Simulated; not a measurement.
Timings for C13H13ClS: PBE, PBE0 and more

C13H13ClS has 28 atoms, and is taken here with a charge of −1 and with spin multiplicity 2. A run at the PBE0-D4/def2-SVP level (283 basis functions) took 22 s, on 4 threads of an Arm Neoverse V2, building on an earlier run.

Neighbour distances: C–S 1.71 to 1.88 Å, C–C 1.38 to 1.44 Å, C–H 1.09 to 1.13 Å. No bond of normal length joins C13H13S and Cl, which come within 2.21 Å. Single points, computed with an electronic-structure code. Settings: def2-SVP (283 functions); unrestricted; no search from other starts; started from an earlier run. Each one ran with 4 threads of an Arm Neoverse V2.

Method   Energy (hartree)  Wall time
PBE-D4   −1359.96976       12 s
PBE0-D4  −1360.09081       22 s

No cost ratio is given, because of a start from an earlier run. The highest filled level lies above zero in at least one run, where the extra charge is then held only by the finite basis.

Neighbour distances at the start: C–S 1.81 to 1.88 Å, C–C 1.40 Å, C–H 1.09 to 1.10 Å. No bond of normal length joins C13H13S and Cl, which come within 2.42 Å. Geometry optimisation, run with an electronic-structure code. Settings: def2-SVP (283 functions); unrestricted; no search from other starts. r²SCAN-D4 took 5.3 min on 4 threads of an Arm Neoverse V2. Result: energy −1360.60541 hartree.

The highest filled level lies above zero in at least one run, where the extra charge is then held only by the finite basis.

The PBE0-D4 run was launched with:
    dft run in.yaml --threads 4 --pin off --events-out ev --progress --plain --max-ram 6963MiB

Times are wall-clock times, each measured once on a shared host, where other jobs can slow it. The program was a development build of December 2026, and later builds may differ in speed. The results hold for the settings shown, and need not be converged.
